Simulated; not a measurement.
# How long does r²SCAN take for GeSi2N2H10?

GeSi2N2H10 (SMILES NN([SiH3])[SiH2][GeH3]) has 15 atoms, and is taken here as neutral and with spin multiplicity 1. A run at the r²SCAN-D4/def2-SVP level (146 basis functions) needed 6.0 s, on 2 threads of an Intel Xeon at 2.5 GHz (Skylake/Cascade Lake). Every run below took under ten seconds.

Neighbour distances include: Ge–Si 2.31 Å, Si–N 1.73 to 1.74 Å, N–N 1.43 Å, Ge–H 1.50 Å. Single points, computed with an electronic-structure code. Each run used 2 threads of an Intel Xeon at 2.5 GHz (Skylake/Cascade Lake).
- r²SCAN-D4 (def2-SVP, 146 functions; no search from other starts): 6.0 s; energy −2770.83504 hartree, HOMO–LUMO gap 5.30 eV
- HF (STO-3G, 56 functions): 1.1 s; energy −2736.29227 hartree

No ratio is drawn from the two times, since the runs differ in settings.

The r²SCAN-D4/def2-SVP run was launched with `dft run input.yaml --threads 2 --pin off --max-ram 5220MiB --events-out events.jsonl --progress --plain --runs-dir runs`.

Each time is the wall time of a single run on a host shared with other jobs, which makes it rough. The program was a development build of December 2026, and later builds may differ in speed. Unless noted, its times include a search for a lower state from other starts. The results hold for the settings shown, and need not be converged.
